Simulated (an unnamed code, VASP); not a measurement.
What r²SCAN cost for Na2HgI4

The system is a crystal of composition Na2HgI4. A relaxation of cell and atoms at the r²SCAN+rVV10 level (7 atoms, 4×4×6 k mesh) finished in 72 s in the unnamed code, on 4 threads of an Arm Neoverse V1.

Starting cell: 7 atoms, space group P4/mmm, edges of 8.029, 8.029 and 4.186 Å, angles of 90°, 38.55 Å³ per atom. Relaxation of cell and atoms, computed with the unnamed code. Settings: plane waves to 500 eV with PAW; a 4×4×6 k mesh; no spin polarisation. r²SCAN+rVV10 took 72 s on 4 threads of an Arm Neoverse V1. Result: relaxed volume 38.65 Å³/atom, gap 0.55 eV.

Starting cell: 7 atoms, space group P4/mmm, edges of 7.828, 7.828 and 4.543 Å, angles of 90°, 39.77 Å³ per atom. Relaxation of cell and atoms, computed with VASP 6.6.1. Settings: plane waves to 500 eV with PAW (Hg, I, Na_pv); a 4×4×6 k mesh; no spin polarisation; PBEsol. Result: relaxed volume 38.56 Å³/atom, gap 0.31 eV.

The r²SCAN+rVV10 run was launched with:
    dft run input.yaml --threads 4 --pin off --max-ram 4608MiB --backend cpu --events-out ev --progress --plain --runs-dir out

Each time is the wall time of a single run on a shared host, where other jobs can slow it. The unnamed code was a development build of December 2026, and later builds may differ in speed. Gaps are read on the k mesh, which can miss the band edges. The results hold for the settings shown, and need not be converged.
